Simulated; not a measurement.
The cost of calculations on C2H7OSb

C2H7OSb (SMILES [CH3][SbH][CH2]O) has 11 atoms, and is taken here as neutral and with spin multiplicity 1. A run at the CCSD(T)/def2-TZVPP level (241 basis functions) took 3.4 min, on 4 threads of an Arm Neoverse V1. Every run below took under five minutes.

Neighbour distances include: C–Sb 2.16 to 2.20 Å, C–O 1.41 Å, Sb–H 1.72 Å, O–H 0.96 Å. Single points, run with an electronic-structure code. Settings: core potential. Hardware for each run: 4 threads of an Arm Neoverse V1.

Method     Basis                       Energy (hartree)  Correlation energy (hartree)  HOMO–LUMO gap (eV)  Dipole (D)  Wall time  Notes
PBE-D4     def2-TZVPP (241 functions)  −395.74743        –                             4.46                1.44        2.5 s      also forces
r²SCAN-D4  def2-TZVPP (241 functions)  −395.94584        –                             5.01                1.52        4.7 s      also forces
B3LYP-D4   def2-TZVPP (241 functions)  −396.04190        –                             5.89                1.43        4.3 s      also forces
PBE0-D4    def2-TZVPP (241 functions)  −395.77045        –                             6.32                –           2.7 s
ωB97X-V    def2-TZVPP (241 functions)  −395.86999        –                             10.33               –           7.5 s
B2PLYP     def2-TZVPP (241 functions)  −395.60046        –                             –                   –           5.5 s      7 frozen orbitals
MP2        def2-QZVPP (463 functions)  −395.21079        −1.23897                      –                   –           20 s       7 frozen orbitals
CCSD(T)    def2-TZVPP (241 functions)  −394.97820        −1.01592                      –                   –           3.4 min    7 frozen orbitals

At the same numerical settings on the same kind of machine, r²SCAN-D4/def2-TZVPP took about 1.9 times as long as PBE-D4/def2-TZVPP, and B3LYP-D4/def2-TZVPP about 1.8 times. No ratio to PBE-D4/def2-TZVPP is drawn for the other higher levels, since the runs differ in settings.

The CCSD(T)/def2-TZVPP run was launched with:
    dft run in.yaml --threads 4 --pin off --events-out ev --progress --plain --max-ram 10444MiB

Each time is the wall time of a single run on a host shared with other jobs, which makes it rough. The times of the program are those of a development build of December 2026. Unless noted, its times include a search for a lower state from other starts. The results hold for the settings shown, and need not be converged.
